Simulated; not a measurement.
# C2H4AlO: results and run times by method

C2H4AlO has 8 atoms, and is taken here as neutral and with spin multiplicity 2. A run at the r²SCAN-D4/def2-SVP level (80 basis functions) needed 3.3 s, on 2 threads of an Intel Xeon at 2.5 GHz (Skylake/Cascade Lake).

Neighbour distances include: Al–O 1.64 Å, Al–C 2.07 Å, C–C 1.30 Å, Al–H 1.52 Å. Single points, computed with an electronic-structure code. Settings: unrestricted. Each one ran with 2 threads of an Intel Xeon at 2.5 GHz (Skylake/Cascade Lake).

| Method | Basis | Energy (hartree) | Wall time | Notes |
| --- | --- | --- | --- | --- |
| r²SCAN-D4 | def2-SVP (80 functions) | −395.90926 | 3.3 s | no search from other starts |
| HF | STO-3G (28 functions) | −389.85111 | 0.91 s |  |

No ratio is drawn from the two times, since the runs differ in settings. ⟨S²⟩ of the unrestricted determinant reaches 0.91, against 0.75 for a pure spin state.

The r²SCAN-D4/def2-SVP run was launched with `dft run input.yaml --threads 2 --pin off --max-ram 4350MiB --events-out events.jsonl --progress --plain --runs-dir runs`.

Each time is the wall time of a single run on a host shared with other jobs, which makes it rough. The times of the program are those of a development build of December 2026. Unless noted, its times include a search for a lower state from other starts. Results belong to these settings; their convergence is not shown here.
